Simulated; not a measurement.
# How long does r²SCAN take for C4H6ClNSi?

C4H6ClNSi (SMILES NC1=CC=C(Cl)[SiH2]1) has 13 atoms, and is taken here as neutral and with spin multiplicity 1. A run at the r²SCAN-D4/def2-SVP level (136 basis functions) took 1.9 s, on 2 threads of an Intel Xeon 6975P-C (Granite Rapids). Every run below took under ten seconds.

Neighbour distances include: C–Cl 1.73 Å, Si–C 1.89 to 1.90 Å, C–N 1.37 Å, C–C 1.34 to 1.44 Å. Single points, run with an electronic-structure code. Each run used 2 threads of an Intel Xeon 6975P-C (Granite Rapids).

| Method | Basis | Energy (hartree) | HOMO–LUMO gap (eV) | Wall time | Notes |
| --- | --- | --- | --- | --- | --- |
| r²SCAN-D4 | def2-SVP (136 functions) | −959.87564 | 2.66 | 1.9 s | no search from other starts |
| HF | STO-3G (49 functions) | −946.98435 | – | 0.28 s |  |

No ratio is drawn from the two times, since the runs differ in settings.

The r²SCAN-D4/def2-SVP run was launched with `dft run input.yaml --threads 2 --pin off --max-ram 5220MiB --events-out events.jsonl --progress --plain --runs-dir runs`.

Times are wall-clock times, each measured once on a host shared with other jobs, which makes it rough. The times of the program are those of a development build of December 2026. Unless noted, its times include a search for a lower state from other starts. Results belong to these settings; their convergence is not shown here.
